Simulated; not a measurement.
# Zr3O5: results and run times by method

Zr3O5 has 8 atoms, and is taken here as neutral and with spin multiplicity 5, which need not be its ground state. A run at the MP2/def2-TZVP level (275 basis functions) took 68 s, on 4 threads of an Intel Xeon at 2.5 GHz, building on an earlier run. Every run below took under five minutes.

Neighbour distances: Zr–Zr 3.50 to 3.61 Å, Zr–O 1.75 to 2.02 Å. Single points, run with an electronic-structure code. Settings: def2-TZVP (275 functions); unrestricted; no search from other starts; core potential; started from an earlier run. Each run used 4 threads of an Intel Xeon at 2.5 GHz.

| Method | Energy (hartree) | Correlation energy (hartree) | Wall time | Notes |
| --- | --- | --- | --- | --- |
| LDA | −514.78038 | – | 15 s |  |
| PBE-D4 | −517.42582 | – | 30 s |  |
| r²SCAN-D4 | −517.65589 | – | 74 s |  |
| BHLYP-D4 | −517.29565 | – | 85 s |  |
| PBE0-D4 | −517.31185 | – | 80 s |  |
| MP2 | −516.41973 | −2.00371 | 68 s | 5 frozen orbitals |

No ratio to PBE-D4 is drawn for the higher levels, because of a start from an earlier run.

The MP2 run was launched with `dft run in.yaml --threads 4 --pin off --events-out ev --progress --plain --max-ram 8704MiB`.

Each time is the wall time of a single run on a shared host, where other jobs can slow it. The times of the program are those of a development build of December 2026. Results belong to these settings; their convergence is not shown here.
